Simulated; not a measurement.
# TaH2O2Cl2F: results and run times by method

TaH2O2Cl2F has 8 atoms, and is taken here as neutral and with spin multiplicity 1. A geometry optimisation at the B3LYP/def2-SVP level (120 basis functions) finished in 40 s, on 2 threads of an Arm Neoverse V2.

Neighbour distances at the start: Ta–Cl 2.47 Å, Ta–F 1.93 Å, Ta–O 2.02 Å, O–H 1.01 Å. Geometry optimisation, run with an electronic-structure code. Settings: def2-SVP (120 functions); core potential. B3LYP took 40 s on 2 threads of an Arm Neoverse V2. Result: energy −1228.77974 hartree, dipole 2.67 D.

Neighbour distances at the start: Ta–Cl 2.47 Å, Ta–F 1.93 Å, Ta–O 2.02 Å, O–H 1.01 Å. Geometry optimisation, run with an electronic-structure code. Settings: def2-SVP (120 functions); core potential. HF took 53 s on 2 threads of an Arm Neoverse V1. Result: energy −1225.51116 hartree, dipole 5.41 D.

The B3LYP run was launched with `dft run input.yaml --threads 2 --pin off --max-ram 3072MiB --backend cpu --events-out ev --progress --plain --runs-dir out`.

Each time is the wall time of a single run on a host shared with other jobs, which makes it rough. The program was a development build of December 2026, and later builds may differ in speed. Unless noted, its times include a search for a lower state from other starts. The results hold for the settings shown, and need not be converged.
